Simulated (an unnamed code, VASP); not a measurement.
# How long does r²SCAN take for BiSb2?

The system is a crystal of composition BiSb2. A run at the r²SCAN level (6 atoms, 7×7×5 k mesh) finished in 12 min in VASP, with 1 MPI rank on an Intel Xeon.

Starting cell: 6 atoms, space group P6_3/mmc, edges of 5.383, 5.383 and 6.493 Å, angles of 90°, 90° and 120°, 27.15 Å³ per atom. Relaxation of cell and atoms, computed with the unnamed code. Settings: plane waves to 420 eV with PAW; a 12×12×6 k mesh; no spin polarisation; PBEsol. Result: relaxed volume 27.67 Å³/atom, no gap.

Another cell: 6 atoms, space group P6_3/mmc, edges of 5.611, 5.611 and 6.701 Å, angles of 90°, 90° and 120°, 30.45 Å³ per atom. Single point with forces and stress, computed with VASP 6.6.1. Settings: plane waves to 550 eV with PAW (Bi_d, Sb); a 7×7×5 k mesh; no spin polarisation. r²SCAN took 12 min with 1 MPI rank on an Intel Xeon. Result: no gap, pressure −2.8 GPa.

The time of r²SCAN includes a first step with PBE, which took 3.1 min.

Each step of the r²SCAN run was launched with `mpirun -np 1 vasp_std > vasp.out`.

Times are wall-clock times, each measured once on a host shared with other jobs, which makes it rough. The unnamed code was a development build of December 2026. Results belong to these settings; their convergence is not shown here.
